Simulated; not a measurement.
C3H4BF3O at 3 levels of theory: results, times and hardware

C3H4BF3O (SMILES C=C(F)OCB(F)F) has 12 atoms, and is taken here as neutral and with spin multiplicity 1. A run at the CCSD(T)/def2-SVP level (132 basis functions) needed 14 s, on 4 threads of an Intel Xeon Platinum 8488C (Sapphire Rapids). Every run below took under a minute.

Neighbour distances include: C–F 1.33 Å, C–O 1.34 to 1.42 Å, B–F 1.31 to 1.32 Å, C–C 1.34 Å. Single points, run with an electronic-structure code. Each run used 4 threads of an Intel Xeon Platinum 8488C (Sapphire Rapids).

Method   Basis                       Energy (hartree)  Correlation energy (hartree)  Wall time  Notes
MP2      def2-TZVPP (304 functions)  −515.66366        −1.54782                      4.5 s      8 frozen orbitals
CCSD(T)  def2-SVP (132 functions)    −514.76599        −1.27632                      14 s       8 frozen orbitals

No cost ratio is given, since the runs differ in settings.

Another geometry was used too. Neighbour distances include: C–F 1.34 Å, C–O 1.35 to 1.42 Å, B–F 1.30 to 1.31 Å, C–C 1.32 Å. Single point, run with an electronic-structure code. Settings: def2-SVP (132 functions); no search from other starts. r²SCAN-D4 took 1.0 s on 4 threads of an Intel Xeon Platinum 8488C (Sapphire Rapids). Result: energy −515.77876 hartree.

The CCSD(T)/def2-SVP run was launched with:
    dft run input.yaml --threads 4 --pin off --max-ram 7830MiB --events-out events.jsonl --progress --plain --runs-dir runs

Times are wall-clock times, each measured once on a shared host, where other jobs can slow it. The times of the program are those of a development build of December 2026. Unless noted, its times include a search for a lower state from other starts. Results belong to these settings; their convergence is not shown here.
